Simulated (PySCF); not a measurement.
# What ωB97X and PBE0 cost for PH2O2

PH2O2 (SMILES [O-]PO) has 5 atoms, and is taken here with a charge of −1 and with spin multiplicity 1. A run at the PBE0-D3(BJ)/ma-def2-TZVP level (123 basis functions) took 3.2 s in PySCF, on 1 thread of an Intel Xeon at 2.7 GHz.

Neighbour distances: P–O 1.53 to 1.76 Å, P–H 1.51 Å, O–H 0.96 Å. Single points, run with PySCF 2.14.0 (with in-house routines). Settings: ma-def2-TZVP (123 functions); density fitting. Each one ran with 1 thread of an Intel Xeon at 2.7 GHz.
- PBE0-D3(BJ): 3.2 s; energy −492.86220 hartree, HOMO–LUMO gap 4.05 eV
- ωB97X-D3(BJ): 5.3 s; energy −493.18824 hartree, HOMO–LUMO gap 7.51 eV

Each time is the wall time of a single run on a host shared with other jobs, which makes it rough. The results hold for the settings shown, and need not be converged.
